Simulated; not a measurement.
# Ni2H2: results and run times by method

Ni2H2 has 4 atoms, and is taken here as neutral and with spin multiplicity 3, which need not be its ground state. A run at the PBE0-D4/def2-TZVPD level (114 basis functions) needed 8.5 s, on 4 threads of an Arm Neoverse V1. Every run below took under a minute.

Neighbour distances: Ni–Ni 2.31 Å, Ni–H 1.57 to 1.62 Å. Single points, computed with an electronic-structure code. Settings: def2-TZVPD (114 functions); unrestricted; no search from other starts. Hardware for each run: 4 threads of an Arm Neoverse V1.

| Method | Energy (hartree) | Wall time | Notes |
| --- | --- | --- | --- |
| PBE-D4 | −3017.36585 | 6.0 s | started from an earlier run |
| r²SCAN-D4 | −3017.79098 | 12 s | started from an earlier run |
| PBE0-D4 | −3017.32675 | 8.5 s |  |

No ratio to PBE-D4 is drawn for r²SCAN-D4 or PBE0-D4, because of different settings or a start from an earlier run.

The PBE0-D4 run was launched with `dft run in.yaml --threads 4 --pin off --events-out ev --progress --plain --max-ram 3916MiB`.

Times are wall-clock times, each measured once on a host shared with other jobs, which makes it rough. The program was a development build of December 2026, and later builds may differ in speed. Results belong to these settings; their convergence is not shown here.
